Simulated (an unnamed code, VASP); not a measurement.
# Timings for TlAlO2: r²SCAN

The system is a crystal of composition TlAlO2. A relaxation of cell and atoms at the r²SCAN+rVV10 level (4 atoms, 8×8×8 k mesh) finished in 83 s in the unnamed code, on 2 threads of an Arm Neoverse V2.

Starting cell: 4 atoms, space group R3m, edges of 7.849 Å, angles of 23°, 16.22 Å³ per atom. Relaxation of cell and atoms, computed with the unnamed code. Settings: plane waves to 500 eV with PAW; an 8×8×8 k mesh; no spin polarisation. r²SCAN+rVV10 took 83 s on 2 threads of an Arm Neoverse V2. Result: relaxed volume 15.61 Å³/atom, gap 1.31 eV.

Another cell: 8 atoms, edges of 7.251, 7.894 and 14.502 Å, angles of 23.5°, 25° and 23.4°, 15.01 Å³ per atom. Single point with forces and stress, computed with VASP 6.6.1. Settings: plane waves to 600 eV with PAW (Al, O, Tl_d); a 6×6×4 k mesh; no spin polarisation; PBEsol. Result: gap 0.80 eV, pressure 0.0 GPa, largest force 0.082 eV/Å.

The r²SCAN+rVV10 run was launched with `dft run input.yaml --threads 2 --pin off --max-ram 2211MiB --backend cpu --events-out ev --progress --plain --runs-dir out`.

Times are wall-clock times, each measured once on a host shared with other jobs, which makes it rough. The times of the unnamed code are those of a development build of December 2026. Gaps are read on the k mesh, which can miss the band edges. The results hold for the settings shown, and need not be converged.
